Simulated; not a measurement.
How long does CCSD(T) take for C5H6ClF3?

C5H6ClF3 (SMILES C=C(Cl)CCC(F)(F)F) has 15 atoms, and is taken here as neutral and with spin multiplicity 1. A run at the CCSD(T)/def2-SVP level (160 basis functions) needed 93 s, on 4 threads of an Arm Neoverse V1. Every run below took under five minutes.

Neighbour distances: C–Cl 1.76 Å, C–F 1.34 to 1.35 Å, C–C 1.33 to 1.53 Å, C–H 1.09 to 1.10 Å. Single points, run with an electronic-structure code. Each run used 4 threads of an Arm Neoverse V1.

Method   Basis                       Energy (hartree)  Correlation energy (hartree)  Wall time  Notes
MP2      def2-TZVPP (374 functions)  −952.62042        −1.75180                      21 s       13 frozen orbitals
CCSD(T)  def2-SVP (160 functions)    −951.58249        −1.45991                      93 s       13 frozen orbitals

No ratio is drawn from the two times, since the runs differ in settings.

Another geometry was used too. Neighbour distances: C–Cl 1.74 Å, C–F 1.34 Å, C–C 1.32 to 1.53 Å, C–H 1.07 to 1.09 Å. Single point, run with an electronic-structure code. Settings: def2-SVP (160 functions); no search from other starts. r²SCAN-D4 took 2.9 s on 4 threads of an Arm Neoverse V1. Result: energy −953.08920 hartree.

The CCSD(T)/def2-SVP run was launched with:
    dft run input.yaml --threads 4 --pin off --max-ram 7830MiB --events-out events.jsonl --progress --plain --runs-dir runs

Times are wall-clock times, each measured once on a host shared with other jobs, which makes it rough. The program was a development build of December 2026, and later builds may differ in speed. Unless noted, its times include a search for a lower state from other starts. The results hold for the settings shown, and need not be converged.
